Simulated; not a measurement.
CH7N2Y: results and run times by method

CH7N2Y has 11 atoms, and is taken here as neutral and with spin multiplicity 1. A run at the r²SCAN-D4/def2-SVP level (108 basis functions) needed 2.4 s, on 2 threads of an Intel Xeon Platinum 8259CL (Cascade Lake). Every run below took under ten seconds.

Neighbour distances: Y–N 2.35 to 2.93 Å, Y–C 2.35 Å, N–H 1.02 to 1.03 Å, C–H 1.11 to 1.12 Å. Single points, run with an electronic-structure code. Each one ran with 2 threads of an Intel Xeon Platinum 8259CL (Cascade Lake).

Method     Basis                     Energy (hartree)  HOMO–LUMO gap (eV)  Wall time  Notes
r²SCAN-D4  def2-SVP (108 functions)  −189.87038        0.99                2.4 s      no search from other starts; core potential
HF         STO-3G (49 functions)     −3446.27681       –                   0.62 s

No ratio is drawn from the two times, since the runs differ in settings.

The r²SCAN-D4/def2-SVP run was launched with:
    dft run input.yaml --threads 2 --pin off --max-ram 5220MiB --events-out events.jsonl --progress --plain --runs-dir runs

Times are wall-clock times, each measured once on a host shared with other jobs, which makes it rough. The times of the program are those of a development build of December 2026. Unless noted, its times include a search for a lower state from other starts. The results hold for the settings shown, and need not be converged.
